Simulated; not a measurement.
# What PBEsol and r²SCAN cost for Li2AgF3

The system is a crystal of composition Li2AgF3. A relaxation of cell and atoms at the r²SCAN+rVV10 level (6 atoms, 10×10×10 k mesh) took 6.2 min, on 2 threads of an Intel Xeon at 2.5 GHz (Skylake/Cascade Lake). Every run below took under ten minutes.

Starting cell: 6 atoms, space group Imm2, edges of 5.690 Å, angles of 149.1°, 59.7° and 130.3°, 11.93 Å³ per atom. Relaxation of cell and atoms, run with an electronic-structure code. Settings: plane waves to 500 eV with PAW; a 10×10×10 k mesh; no spin polarisation. r²SCAN+rVV10 took 6.2 min on 2 threads of an Intel Xeon at 2.5 GHz (Skylake/Cascade Lake). Result: relaxed volume 11.64 Å³/atom, gap 2.62 eV.

Starting cell: 6 atoms, space group Imm2, edges of 5.358 Å, angles of 146.1°, 60.4° and 131.6°, 10.59 Å³ per atom. Relaxation of cell and atoms, computed with an electronic-structure code. Further output: fields on a grid. Settings: plane waves to 420 eV with PAW; an 8×8×8 k mesh; no spin polarisation. PBEsol took 4.4 min on 2 threads of an Intel Xeon at 2.5 GHz (Skylake/Cascade Lake). Result: relaxed volume 11.93 Å³/atom, gap 2.09 eV.

The r²SCAN+rVV10 run was launched with `dft run input.yaml --threads 2 --pin off --max-ram 2211MiB --backend cpu --events-out ev --progress --plain --runs-dir out`.

Times are wall-clock times, each measured once on a shared host, where other jobs can slow it. The times of the program are those of a development build of December 2026. Gaps are read on the k mesh, which can miss the band edges. The results hold for the settings shown, and need not be converged.
